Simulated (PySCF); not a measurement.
# The cost of calculations on C3H4F3N

C3H4F3N (SMILES FC(F)(F)N1CC1) has 11 atoms, and is taken here as neutral and with spin multiplicity 1. An NMR calculation at the PBE0/6-31++G** level (150 basis functions) needed 13 s in PySCF, on 1 thread of an Arm Neoverse V1. Every run below took under a minute.

Neighbour distances: C–F 1.34 to 1.36 Å, C–N 1.41 to 1.46 Å, C–C 1.49 Å, C–H 1.09 Å. NMR calculations, computed with PySCF 2.14.0 (with in-house routines). Settings: density fitting. Each one ran with 1 thread of an Arm Neoverse V1.

| Method | Basis | Mean C shielding (ppm) | Mean H shielding (ppm) | HOMO–LUMO gap (eV) | Wall time |
| --- | --- | --- | --- | --- | --- |
| LC-ωPBE | pcSseg-1 (139 functions) | 127.1 | 29.37 | 14.85 | 21 s |
| PBE0 | 6-31++G** (150 functions) | 137.5 | 29.39 | 8.23 | 13 s |

No cost ratio is given, since the runs differ in settings.

Each time is the wall time of a single run on a shared host, where other jobs can slow it. The results hold for the settings shown, and need not be converged.
